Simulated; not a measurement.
AlPNH: results and run times by method

AlPNH has 4 atoms, and is taken here as neutral and with spin multiplicity 5, which need not be its ground state. A run at the CCSDT(Q)/cc-pVDZ level (55 basis functions) finished in 5.5 min, on 1 thread of an Intel Xeon at 2.5 GHz.

Neighbour distances: P–N 1.53 Å, Al–N 1.77 Å, Al–H 1.59 Å. Single points, computed with an electronic-structure code. Hardware for each run: 1 thread of an Intel Xeon at 2.5 GHz.

Method          Basis                   Energy (hartree)  Correlation energy (hartree)  Wall time  Notes
PBE             cc-pVDZ (55 functions)  −638.56895        –                             46 s       unrestricted
revPBE          cc-pVDZ (55 functions)  −638.79796        –                             37 s       unrestricted
r²SCAN          cc-pVDZ (55 functions)  −638.85257        –                             39 s       unrestricted
HF              cc-pVDZ (55 functions)  −637.56037        –                             12 s       unrestricted
B3LYP           cc-pVDZ (55 functions)  −638.96652        –                             16 s       unrestricted
PBE0            cc-pVDZ (55 functions)  −638.62437        –                             17 s       unrestricted
ωB97M-V         cc-pVDZ (55 functions)  −638.86780        –                             41 s       unrestricted
B2PLYP          cc-pVDZ (55 functions)  −638.62397        –                             28 s       11 frozen orbitals; unrestricted
RPA@PBE         cc-pVDZ (55 functions)  −637.98773        −0.49010                      51 s       11 frozen orbitals; unrestricted
MRCISD+Q(10,8)  6-31G (37 functions)    −637.59953        –                             30 s       frozen core; restricted open-shell
CCSD(T)         cc-pVDZ (55 functions)  −637.84583        −0.28546                      65 s       11 frozen orbitals; unrestricted
BCCD(T)         cc-pVDZ (55 functions)  −637.84598        −0.28561                      65 s       11 frozen orbitals; unrestricted
CCSDT(Q)        cc-pVDZ (55 functions)  −637.84829        −0.28791                      5.5 min    11 frozen orbitals; unrestricted

No ratio to PBE/cc-pVDZ is drawn for the higher levels, because of different settings or searches for a lower state. CCSDT(Q)/cc-pVDZ lies 2.46 millihartree below CCSD(T)/cc-pVDZ. A busy host probably lengthened several of these runs.

The CCSDT(Q)/cc-pVDZ run was launched with:
    dft run in.yaml --threads 1 --pin off --events-out ev --progress --plain --max-ram 2393MiB

Each time is the wall time of a single run on a shared host, where other jobs can slow it. The times of the program are those of a development build of December 2026. Unless noted, its times include a search for a lower state from other starts. Results belong to these settings; their convergence is not shown here.
